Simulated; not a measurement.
# Timings for Ge127Sb: r²SCAN and HSE06

The system is a supercell of composition Ge127Sb with a charge of −1 per cell. A run at the HSE06 level (128 atoms, 1×1×1 shifted k mesh) finished in 4.1 min, on one NVIDIA GB200 GPU and 8 threads of an Arm Neoverse V2.

Cell: 128 atoms, edges of 16.053 Å, angles of 60°, 22.85 Å³ per atom. Single points with forces, populations and analysis of states, computed with an electronic-structure code. Settings: a 1×1×1 shifted k mesh; no spin polarisation; symmetry off. Each run used one NVIDIA GB200 GPU and 8 threads of an Arm Neoverse V2.
- r²SCAN (plane waves to 500 eV with PAW): 15 s; gap 0.25 eV, largest force 0.042 eV/Å
- HSE06 (plane waves to 420 eV with PAW): 4.1 min; largest force 0.068 eV/Å

No ratio is drawn from the two times, since the runs differ in settings. At one k point in this cell, the results of HSE06 may be off.

The HSE06 run was launched with `dft run in.yaml --threads 8 --pin off --max-ram 118750MiB --runs-dir r --events-out ev --progress --plain --backend cuda --devices 0, --max-vram 170GiB`.

Each time is the wall time of a single run on a host shared with other jobs, which makes it rough. Other jobs may have used the GPU too. The program was a development build of December 2026, and later builds may differ in speed. Gaps lie between the cell's highest filled and lowest empty level on the k mesh. The results hold for the settings shown, and need not be converged.
